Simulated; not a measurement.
# The cost of calculations on CH5AlBN

CH5AlBN has 9 atoms, and is taken here as neutral and with spin multiplicity 1. A run at the CCSD(T)/def2-TZVPP level (205 basis functions) needed 75 s, on 2 threads of an Intel Xeon Platinum 8259CL (Cascade Lake). Every run below took under five minutes.

Neighbour distances include: Al–B 2.07 Å, C–N 1.45 Å, B–N 1.36 Å, Al–H 1.61 Å. Single points, computed with an electronic-structure code. Settings: def2-TZVPP (205 functions). Each one ran with 2 threads of an Intel Xeon Platinum 8259CL (Cascade Lake).

| Method | Energy (hartree) | Correlation energy (hartree) | HOMO–LUMO gap (eV) | Wall time | Notes |
| --- | --- | --- | --- | --- | --- |
| PBE-D4 | −362.82724 | – | – | 3.7 s |  |
| r²SCAN-D4 | −363.01792 | – | – | 6.0 s |  |
| B3LYP-D4 | −363.16540 | – | – | 4.6 s |  |
| PBE0-D4 | −362.85894 | – | 2.82 | 5.5 s |  |
| ωB97M-V | −363.03991 | – | – | 13 s |  |
| CCSD(T) | −362.41912 | −0.61806 | – | 75 s | 8 frozen orbitals |

On like hardware and at like settings, r²SCAN-D4 took about 1.6 times as long as PBE-D4, ωB97M-V about 3.4 times and CCSD(T) about 21 times.

The CCSD(T) run was launched with `dft run in.yaml --threads 2 --pin off --events-out ev --progress --plain --max-ram 4352MiB`.

Times are wall-clock times, each measured once on a shared host, where other jobs can slow it. The times of the program are those of a development build of December 2026. Unless noted, its times include a search for a lower state from other starts. Results belong to these settings; their convergence is not shown here.
